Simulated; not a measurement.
C2H3Ga at 2 levels of theory: results, times and hardware

C2H3Ga has 6 atoms, and is taken here with a charge of −1 and with spin multiplicity 2. A run at the PBE0-DH/cc-pVDZ level (70 basis functions) needed 3.3 s, on 2 threads of an Arm Neoverse V1. Every run below took under a minute.

Neighbour distances: Ga–C 1.89 Å, C–C 1.36 Å, Ga–H 1.53 Å, C–H 1.09 Å. Single points, computed with an electronic-structure code. Settings: cc-pVDZ (70 functions); unrestricted. Each run used 2 threads of an Arm Neoverse V1.

Method   Energy (hartree)  Wall time  Notes
ωB97M-V  −2002.55043       11 s       also forces
PBE0-DH  −2002.21041       3.3 s      11 frozen orbitals

No ratio is drawn from the two times, since the runs differ in settings.

The PBE0-DH run was launched with:
    dft run in.yaml --threads 2 --pin off --events-out ev --progress --plain --max-ram 4352MiB

Each time is the wall time of a single run on a shared host, where other jobs can slow it. The times of the program are those of a development build of December 2026. Unless noted, its times include a search for a lower state from other starts. The results hold for the settings shown, and need not be converged.
